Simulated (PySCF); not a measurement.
# C5H18F2O3S3Si4: results and run times by method

C5H18F2O3S3Si4 (SMILES CO[SiH](C)S[Si](F)(F)S[Si](C)(C)S[SiH](O)OC) has 35 atoms, and is taken here as neutral and with spin multiplicity 1. A run at the B3LYP/6-31G* level (302 basis functions) took 59 s in PySCF, on 1 thread of an Intel Xeon 6975P-C (Granite Rapids). Every run below took under five minutes.

Neighbour distances include: Si–S 2.10 to 2.20 Å, Si–F 1.60 Å, Si–O 1.61 to 1.62 Å, Si–C 1.88 to 1.90 Å. NMR calculation, computed with PySCF 2.14.0 (with in-house routines). Settings: 6-31G* (302 functions); density fitting. ωB97X-D took 2.9 min on 1 thread of an Intel Xeon 6975P-C (Granite Rapids). Result: mean C shielding 172.5 ppm, mean H shielding 30.20 ppm, HOMO–LUMO gap 10.79 eV.

The geometry is the same as above. Single point, computed with PySCF 2.14.0 (with in-house routines). Settings: 6-31G* (302 functions); density fitting. B3LYP took 59 s on 1 thread of an Intel Xeon 6975P-C (Granite Rapids). Result: energy −2979.68890 hartree, HOMO–LUMO gap 6.76 eV, dipole 5.06 D.

Times are wall-clock times, each measured once on a shared host, where other jobs can slow it. The results hold for the settings shown, and need not be converged.
